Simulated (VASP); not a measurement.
The cost of calculations on DyTe

The system is a crystal of composition DyTe. A run at the r²SCAN+U level (2 atoms, 5×5×5 k mesh) finished in 51 s in VASP, with 1 MPI rank on an Intel Xeon Platinum 8559C (Emerald Rapids).

Cell: 2 atoms, space group Fm-3m, edges of 4.308 Å, angles of 60°, 28.26 Å³ per atom. Single points, run with VASP 6.6.1. Settings: no spin polarisation.

Method    Basis                 k mesh  Gap (eV)  Pressure (GPa)  Wall time  Hardware                                                Notes
PBE+U     PAW (Dy, Te), 600 eV  5×5×5   none      5.9             34 s       1 MPI rank, AMD EPYC 7R13 (Zen 3)                       U = 2 eV on Dy
PBEsol+U  PAW (Dy, Te), 600 eV  8×8×8   none      3.3             1.9 min    1 MPI rank, Intel Xeon                                  U = 7 eV on Dy
r²SCAN+U  PAW (Dy, Te), 520 eV  5×5×5   none      5.3             51 s       1 MPI rank, Intel Xeon Platinum 8559C (Emerald Rapids)  U = 1 eV on Dy

No ratio to PBE+U is drawn for r²SCAN+U, since the runs differ in hardware and settings. The time of r²SCAN+U includes a first step with PBE, which took 13 s.

Each step of the r²SCAN+U run was launched with:
    mpirun -np 1 vasp_std > vasp.out

Each time is the wall time of a single run on a host shared with other jobs, which makes it rough. Results belong to these settings; their convergence is not shown here.
